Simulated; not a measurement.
# FeSi128: results and run times by method

The system is a supercell of composition FeSi128 with a charge of +1 per cell. A run at the HSE06 level (129 atoms, 1×1×1 shifted k mesh) needed 2.6 min, on one NVIDIA GB200 GPU and 8 threads of an Arm Neoverse V2. Every run below took under five minutes.

Cell: 129 atoms, edges of 15.366 Å, angles of 60°, 19.89 Å³ per atom. Single point with forces, populations and analysis of states, run with an electronic-structure code. Settings: plane waves to 420 eV with PAW; a 1×1×1 shifted k mesh; spin-polarised; symmetry off. HSE06 took 2.6 min on one NVIDIA GB200 GPU and 8 threads of an Arm Neoverse V2. Result: largest force 0.747 eV/Å.

At one k point in this cell, the results of HSE06 may be off. The forces show that the atoms are well away from equilibrium.

Starting cell: 129 atoms, edges of 15.366 Å, angles of 60°, 19.89 Å³ per atom. Its atoms' positions may differ from those above. Relaxation of the atoms, computed with an electronic-structure code. Further output: populations. Settings: plane waves to 420 eV with PAW; a 1×1×1 shifted k mesh; spin-polarised; symmetry off. PBEsol took 10 s on one NVIDIA GB200 GPU and 8 threads of an Arm Neoverse V2. Result: gap 0.08 eV, net moment 3.00 μB.

The HSE06 run was launched with `dft run in.yaml --threads 8 --pin off --max-ram 118750MiB --runs-dir r --events-out ev --progress --plain --backend cuda --devices 0, --max-vram 170GiB`.

Times are wall-clock times, each measured once on a host shared with other jobs, which makes it rough. Other jobs may have used the GPU too. The times of the program are those of a development build of December 2026. With spin, its times can include a search for a lower state. Gaps lie between the cell's highest filled and lowest empty level on the k mesh. Results belong to these settings; their convergence is not shown here.
